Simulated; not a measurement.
CF2SiTe at 4 levels of theory: results, times and hardware

CF2SiTe (SMILES F[Si](F)=C=[Te]) has 5 atoms, and is taken here as neutral and with spin multiplicity 1. A run at the MP2/def2-TZVPP level (185 basis functions) needed 24 s, on 1 thread of an Arm Neoverse V2. Every run below took under a minute.

Neighbour distances: C–Te 1.91 Å, Si–F 1.62 Å, Si–C 1.82 Å. Single points, computed with an electronic-structure code. Settings: core potential. Each one ran with 1 thread of an Arm Neoverse V2.

Method   Basis                       Energy (hartree)  Correlation energy (hartree)  HOMO–LUMO gap (eV)  Dipole (D)  Wall time  Notes
PBE0     def2-TZVPD (219 functions)  −795.08374        –                             2.29                3.26        17 s       also forces
MP2      def2-TZVPP (185 functions)  −794.01546        −1.24027                      –                   –           24 s       12 frozen orbitals
CCSD(T)  def2-SVP (86 functions)     −793.11082        −0.76600                      –                   –           38 s       12 frozen orbitals

No ratio to PBE0/def2-TZVPD is drawn for MP2/def2-TZVPP or CCSD(T)/def2-SVP, since the runs differ in settings.

Another geometry was used too. Neighbour distances: C–Te 1.97 Å, Si–F 1.60 Å, Si–C 1.76 Å. Single point, run with an electronic-structure code. Settings: def2-SVP (86 functions); no search from other starts; core potential. r²SCAN-D4 took 3.3 s on 1 thread of an Arm Neoverse V2. Result: energy −794.98416 hartree, HOMO–LUMO gap 0.40 eV.

The MP2/def2-TZVPP run was launched with:
    dft run input.yaml --threads 1 --pin off --max-ram 2610MiB --events-out events.jsonl --progress --plain --runs-dir runs

Each time is the wall time of a single run on a host shared with other jobs, which makes it rough. The times of the program are those of a development build of December 2026. Unless noted, its times include a search for a lower state from other starts. The results hold for the settings shown, and need not be converged.
